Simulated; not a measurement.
# C2H3NSn at 2 levels of theory: results, times and hardware

C2H3NSn has 7 atoms, and is taken here as neutral and with spin multiplicity 1. A run at the r²SCAN-D4/def2-SVP level (83 basis functions) finished in 1.3 s, on 2 threads of an Arm Neoverse V1. Every run below took under ten seconds.

Neighbour distances: Sn–N 1.82 Å, C–C 1.20 Å, N–H 1.01 Å, C–H 1.05 Å. No bond of normal length joins C2H2 and SnNH, which come within 3.27 Å. Single points, run with an electronic-structure code. Hardware for each run: 2 threads of an Arm Neoverse V1.

| Method | Basis | Energy (hartree) | Wall time | Notes |
| --- | --- | --- | --- | --- |
| r²SCAN-D4 | def2-SVP (83 functions) | −346.83541 | 1.3 s | no search from other starts; core potential |
| HF | STO-3G (45 functions) | −6093.38301 | 0.34 s |  |

No cost ratio is given, since the runs differ in settings.

The r²SCAN-D4/def2-SVP run was launched with `dft run input.yaml --threads 2 --pin off --max-ram 4350MiB --events-out events.jsonl --progress --plain --runs-dir runs`.

Times are wall-clock times, each measured once on a shared host, where other jobs can slow it. The times of the program are those of a development build of December 2026. Unless noted, its times include a search for a lower state from other starts. Results belong to these settings; their convergence is not shown here.
